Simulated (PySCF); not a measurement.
# CH4BeClNO at 2 levels of theory: results, times and hardware

CH4BeClNO has 9 atoms, and is taken here with a charge of +2 and with spin multiplicity 1. An NMR calculation at the PBE0/pcSseg-2 level (228 basis functions) took 33 s in PySCF, on 1 thread of an Arm Neoverse V1. Every run below took under a minute.

Neighbour distances include: Be–Cl 1.98 Å, C–O 1.29 Å, C–N 1.28 Å, Be–O 1.43 Å. TDDFT calculation with polarisability, computed with PySCF 2.14.0 (with in-house routines). Settings: def2-SVPD (134 functions); density fitting. CAM-B3LYP (6 singlets and 2 triplets) took 16 s on 1 thread of an Arm Neoverse V1. Result: lowest singlet excitation 7.43 eV, HOMO–LUMO gap 11.00 eV.

The geometry is the same as above. NMR calculation with field gradients, computed with PySCF 2.14.0 (with in-house routines). Settings: pcSseg-2 (228 functions); density fitting. PBE0 took 33 s on 1 thread of an Arm Neoverse V1. Result: mean C shielding 8.1 ppm, mean H shielding 23.28 ppm, HOMO–LUMO gap 8.49 eV.

Times are wall-clock times, each measured once on a shared host, where other jobs can slow it. The results hold for the settings shown, and need not be converged.
